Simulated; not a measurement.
# How long does CCSD(T) take for C4H8Si?

C4H8Si (SMILES C#CCC[SiH3]) has 13 atoms, and is taken here as neutral and with spin multiplicity 1. A run at the CCSD(T)/def2-TZVPP level (278 basis functions) took 2.8 min, on 4 threads of an Arm Neoverse V2.

Neighbour distances: Si–C 1.88 Å, C–C 1.20 to 1.53 Å, Si–H 1.49 Å, C–H 1.06 to 1.10 Å. Single points, computed with an electronic-structure code. Each run used 4 threads of an Arm Neoverse V2.

| Method | Basis | Energy (hartree) | Correlation energy (hartree) | HOMO–LUMO gap (eV) | Dipole (D) | Wall time | Notes |
| --- | --- | --- | --- | --- | --- | --- | --- |
| PBE-D4 | def2-TZVPP (278 functions) | −446.35710 | – | 6.12 | 0.16 | 2.6 s | also forces |
| r²SCAN-D4 | def2-TZVPP (278 functions) | −446.59606 | – | 6.75 | 0.18 | 4.9 s | also forces |
| PBE0-D4 | def2-TZVPP (278 functions) | −446.40815 | – | 8.17 | – | 2.8 s |  |
| ωB97M-V | def2-TZVPP (278 functions) | −446.61695 | – | 12.01 | 0.17 | 11 s | also forces |
| ωB97X-V | def2-TZVPP (278 functions) | −446.63152 | – | 12.48 | – | 7.5 s |  |
| B2PLYP | def2-TZVPP (278 functions) | −446.45577 | – | – | – | 5.5 s | 9 frozen orbitals |
| MP2 | def2-QZVPP (538 functions) | −445.90660 | −0.82696 | – | – | 24 s | 9 frozen orbitals |
| CCSD(T) | def2-TZVPP (278 functions) | −445.92720 | −0.86345 | – | – | 2.8 min | 9 frozen orbitals |

On like hardware and at like settings, r²SCAN-D4/def2-TZVPP took about 1.9 times as long as PBE-D4/def2-TZVPP, and ωB97M-V/def2-TZVPP about 4.3 times. No ratio to PBE-D4/def2-TZVPP is drawn for the other higher levels, since the runs differ in settings.

The CCSD(T)/def2-TZVPP run was launched with `dft run in.yaml --threads 4 --pin off --events-out ev --progress --plain --max-ram 10444MiB`.

Times are wall-clock times, each measured once on a host shared with other jobs, which makes it rough. The program was a development build of December 2026, and later builds may differ in speed. Unless noted, its times include a search for a lower state from other starts. The results hold for the settings shown, and need not be converged.
